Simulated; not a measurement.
# Timings for C5H11B9FeO3: PBE, RPA@PBE and more

C5H11B9FeO3 has 29 atoms, and is taken here as neutral and with spin multiplicity 3, which need not be its ground state. A run at the RPA@PBE/def2-SVP level (324 basis functions) needed 7.5 s, on one NVIDIA H100 GPU and 2 threads of an AMD EPYC 7R13 (Zen 3), building on an earlier run. Every run below took under a minute.

Neighbour distances include: Fe–C 1.80 to 2.31 Å, Fe–B 2.15 to 2.23 Å, C–O 1.15 to 1.16 Å, C–C 1.55 Å. Single points, computed with an electronic-structure code. Settings: unrestricted; no search from other starts; started from an earlier run. Hardware for each run: one NVIDIA H100 GPU and 2 threads of an AMD EPYC 7R13 (Zen 3).

| Method | Basis | Energy (hartree) | Correlation energy (hartree) | Wall time | Notes |
| --- | --- | --- | --- | --- | --- |
| PBE-D4 | def2-TZVP (638 functions) | −1909.60804 | – | 8.5 s | density fitting |
| B97M-V | def2-TZVP (638 functions) | −1910.39583 | – | 12 s | density fitting |
| r²SCAN-D4 | def2-TZVP (638 functions) | −1910.25584 | – | 8.5 s | density fitting |
| HF | def2-TZVP (638 functions) | −1905.00024 | – | 11 s | density fitting |
| PBE0-D4 | def2-TZVP (638 functions) | −1909.61208 | – | 8.0 s | density fitting |
| r²SCANh-D4 | def2-TZVP (638 functions) | −1910.18738 | – | 14 s | density fitting |
| RPA@PBE | def2-SVP (324 functions) | −1907.86729 | −4.03323 | 7.5 s | 22 frozen orbitals |

No ratio to PBE-D4/def2-TZVP is drawn for the higher levels, because of different settings or a start from an earlier run.

The RPA@PBE/def2-SVP run was launched with `dft run in.yaml --threads 2 --pin off --events-out ev --progress --plain --max-ram 22528MiB --backend cuda --devices 0, --max-vram 18GiB`.

Each time is the wall time of a single run on a shared host, where other jobs can slow it. Other jobs may have used the GPU too. The times of the program are those of a development build of December 2026. The results hold for the settings shown, and need not be converged.
